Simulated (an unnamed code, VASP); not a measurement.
# GaAl3Sb4 at 4 levels of theory: results, times and hardware

The system is a crystal of composition GaAl3Sb4. A run at the HSE06 level (8 atoms, 4×4×2 k mesh) took 1.8 min in the unnamed code, on 4 threads of an Arm Neoverse V2.

Cell: 8 atoms, space group P-4m2, edges of 4.365, 4.365 and 12.310 Å, angles of 90°, 29.32 Å³ per atom. Single points with forces, stress and bands on a path, run with the unnamed code. Settings: no spin polarisation. Each one ran with 4 threads of an Arm Neoverse V2.

| Method | Basis | k mesh | Gap (eV) | Pressure (GPa) | Largest force (eV/Å) | Wall time |
| --- | --- | --- | --- | --- | --- | --- |
| PBE | PAW, 420 eV | 6×6×2 | 0.83 | 1.4 | 0.060 | 14 s |
| r²SCAN | PAW, 500 eV | 6×6×2 | 1.15 | 0.0 | 0.002 | 11 s |
| HSE06 | PAW, 420 eV | 4×4×2 | 1.45 | −0.1 | 0.036 | 1.8 min |
| PBE0 | PAW, 420 eV | 4×4×2 | 2.05 | −0.2 | 0.027 | 1.9 min |

No ratio to PBE is drawn for r²SCAN, HSE06 or PBE0, since the runs differ in settings.

Starting cell: 8 atoms, space group P-4m2, edges of 4.404, 4.404 and 12.411 Å, angles of 90°, 30.09 Å³ per atom. Relaxation of cell and atoms, run with VASP 6.6.1. Settings: plane waves to 550 eV with PAW (Al, Ga_d, Sb); a 6×6×2 k mesh; no spin polarisation. r²SCAN result: relaxed volume 29.41 Å³/atom, gap 1.14 eV.

The HSE06 run was launched with `dft run input.yaml --threads 4 --pin off --max-ram 6451MiB --backend cpu --events-out ev --progress --plain --runs-dir out`.

Times are wall-clock times, each measured once on a shared host, where other jobs can slow it. The unnamed code was a development build of December 2026, and later builds may differ in speed. Gaps are read on the k mesh, which can miss the band edges. The results hold for the settings shown, and need not be converged.
